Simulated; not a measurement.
# Timings for Al16O24F: PBE, HSE06 and more

The system is a supercell of composition Al16O24F. A run at the HSE06 level (41 atoms, 1×1×1 shifted k mesh) needed 46 s, on one NVIDIA H100 GPU and 2 threads of an AMD EPYC 7R13 (Zen 3), building on an earlier run. Every run below took under a minute.

Cell: 41 atoms, edges of 5.181, 10.361 and 10.361 Å, angles of 55.3°, 8.54 Å³ per atom. Single points with forces, run with an electronic-structure code. Settings: a 1×1×1 shifted k mesh; spin-polarised; total moment held. Hardware for each run: one NVIDIA H100 GPU and 2 threads of an AMD EPYC 7R13 (Zen 3).

| Method | Basis | Gap (eV) | Largest force (eV/Å) | Net moment (μB) | Wall time | Notes |
| --- | --- | --- | --- | --- | --- | --- |
| LDA | PAW (an earlier set), 420 eV | 0.15 | 0.126 | 1.00 | 7.5 s |  |
| PBE | PAW (an earlier set), 550 eV | 0.24 | 0.022 | 1.00 | 14 s |  |
| r²SCAN | PAW (an earlier set), 500 eV | 0.47 | 0.197 | 1.00 | 14 s |  |
| HSE06 | PAW (an earlier set), 420 eV | 1.61 | 0.487 | 1.00 | 46 s | started from an earlier run; also populations, field gradients and analysis of states |

No ratio to PBE is drawn for r²SCAN or HSE06, since the runs differ in settings. The gap is 1.46 eV wider with HSE06 than with LDA. At one k point in this cell, the results of HSE06 may be off.

Each time is the wall time of a single run on a host shared with other jobs, which makes it rough. Other jobs may have used the GPU too. The program was a development build of December 2026, and later builds may differ in speed. With spin, its times can include a search for a lower state. Gaps lie between the cell's highest filled and lowest empty level on the k mesh. The 1×1×1 mesh is coarse, and a denser one would cost more. The results hold for the settings shown, and need not be converged.
